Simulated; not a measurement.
# How long does r²SCAN take for SrLaI4?

The system is a crystal of composition SrLaI4. A run at the r²SCAN level (6 atoms, 12×12×2 k mesh) finished in 1.8 min, on 1 thread of an Intel Xeon Platinum 8259CL (Cascade Lake). Every run below took under five minutes.

Cell: 6 atoms, space group P-3m1, edges of 4.562, 4.562 and 16.152 Å, angles of 90°, 90° and 120°, 48.52 Å³ per atom. Single points with forces and stress, run with an electronic-structure code. Settings: a 12×12×2 k mesh; no spin polarisation. Each run used 1 thread of an Intel Xeon Platinum 8259CL (Cascade Lake).
- PBE (plane waves to 420 eV with PAW; also bands on a path, DOS, Bader charges, populations and fields on a grid): 4.2 min; no gap, pressure 0.0 GPa, largest force 0.004 eV/Å
- r²SCAN (plane waves to 500 eV with PAW): 1.8 min; no gap, pressure −0.2 GPa, largest force 0.025 eV/Å

No ratio is drawn from the two times, since the runs differ in settings.

The r²SCAN run was launched with `dft run input.yaml --threads 1 --pin off --max-ram 2560MiB --backend cpu --events-out ev --progress --plain --runs-dir out`.

Each time is the wall time of a single run on a host shared with other jobs, which makes it rough. The program was a development build of December 2026, and later builds may differ in speed. Results belong to these settings; their convergence is not shown here.
